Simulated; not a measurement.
# Timings for BeB32N32: PBEsol and HSE06

The system is a supercell of composition BeB32N32 with a charge of −1 per cell. A run at the HSE06 level (65 atoms, 1×1×1 shifted k mesh) finished in 9.2 s, on one NVIDIA GB200 GPU and 8 threads of an Arm Neoverse V2. Every run below took under a minute.

Cell: 65 atoms, edges of 7.212 Å, angles of 90°, 5.77 Å³ per atom. Single point with forces, populations and analysis of states, run with an electronic-structure code. Settings: plane waves to 420 eV with PAW; a 1×1×1 shifted k mesh; spin-polarised; symmetry off. HSE06 took 9.2 s on one NVIDIA GB200 GPU and 8 threads of an Arm Neoverse V2. Result: gap 1.33 eV, largest force 0.333 eV/Å, net moment 1.00 μB.

Starting cell: 65 atoms, edges of 7.212 Å, angles of 90°, 5.77 Å³ per atom. Its atoms' positions may differ from those above. Relaxation of the atoms, computed with an electronic-structure code. Further output: populations. Settings: plane waves to 420 eV with PAW; a 1×1×1 shifted k mesh; spin-polarised; symmetry off. PBEsol took 12 s on one NVIDIA GB200 GPU and 8 threads of an Arm Neoverse V2. Result: gap 0.45 eV, net moment 1.00 μB.

The HSE06 run was launched with `dft run in.yaml --threads 8 --pin off --max-ram 118750MiB --runs-dir r --events-out ev --progress --plain --backend cuda --devices 0, --max-vram 170GiB`.

Each time is the wall time of a single run on a host shared with other jobs, which makes it rough. Other jobs may have used the GPU too. The program was a development build of December 2026, and later builds may differ in speed. With spin, its times can include a search for a lower state. Gaps lie between the cell's highest filled and lowest empty level on the k mesh. The 1×1×1 mesh is coarse, and a denser one would cost more. Some runs may not have reached the lowest state. The results hold for the settings shown, and need not be converged.
